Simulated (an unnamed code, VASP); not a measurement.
# Rb3YI6 at 2 levels of theory: results, times and hardware

The system is a crystal of composition Rb3YI6. A run at the r²SCAN level (10 atoms, 3×3×3 k mesh) needed 12 min in VASP, with 1 MPI rank on an AMD EPYC 7R13 (Zen 3).

Cell: 10 atoms, space group Fm-3m, edges of 9.194 Å, angles of 60°, 54.95 Å³ per atom. Single point with forces and stress, run with VASP 6.6.1. Settings: plane waves to 550 eV with PAW (I, Rb_sv, Y_sv); a 3×3×3 k mesh; no spin polarisation. r²SCAN took 12 min with 1 MPI rank on an AMD EPYC 7R13 (Zen 3). Result: gap 3.79 eV, pressure −0.3 GPa, largest force 0.019 eV/Å.

The time of r²SCAN includes a first step with PBE, which took 2.6 min.

The cell is the same as above. Single point with forces, stress, Bader charges and fields on a grid, run with the unnamed code. Settings: plane waves to 420 eV with PAW; a 4×4×4 k mesh; no spin polarisation. PBE result: gap 3.29 eV, pressure 0.0 GPa, largest force 0.032 eV/Å.

Each step of the r²SCAN run was launched with `mpirun -np 1 vasp_std > vasp.out`.

Times are wall-clock times, each measured once on a host shared with other jobs, which makes it rough. Gaps are read on the k mesh, which can miss the band edges. The results hold for the settings shown, and need not be converged.
